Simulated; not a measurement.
AlNH2Te: results and run times by method

AlNH2Te has 5 atoms, and is taken here as neutral and with spin multiplicity 1. A run at the CCSD(T)/def2-TZVPP level (151 basis functions) took 29 s, on 2 threads of an Arm Neoverse V1. Every run below took under a minute.

Neighbour distances: Al–Te 2.67 Å, N–Te 2.14 Å, Al–N 2.04 Å, N–H 1.01 Å. Single points, run with an electronic-structure code. Settings: def2-TZVPP (151 functions); core potential. Each one ran with 2 threads of an Arm Neoverse V1.

Method     Energy (hartree)  Correlation energy (hartree)  HOMO–LUMO gap (eV)  Wall time  Notes
PBE-D4     −566.26583        –                             –                   1.6 s
r²SCAN-D4  −566.50967        –                             –                   3.4 s
B3LYP-D4   −566.58622        –                             –                   2.0 s
PBE0-D4    −566.30267        –                             4.06                2.0 s
ωB97M-V    −566.40406        –                             –                   7.5 s
CCSD(T)    −565.34148        −0.75605                      –                   29 s       10 frozen orbitals

At the same numerical settings on the same kind of machine, r²SCAN-D4 took about 2.0 times as long as PBE-D4, ωB97M-V about 4.6 times and CCSD(T) about 18 times.

The CCSD(T) run was launched with:
    dft run in.yaml --threads 2 --pin off --events-out ev --progress --plain --max-ram 4352MiB

Each time is the wall time of a single run on a shared host, where other jobs can slow it. The program was a development build of December 2026, and later builds may differ in speed. Unless noted, its times include a search for a lower state from other starts. Results belong to these settings; their convergence is not shown here.
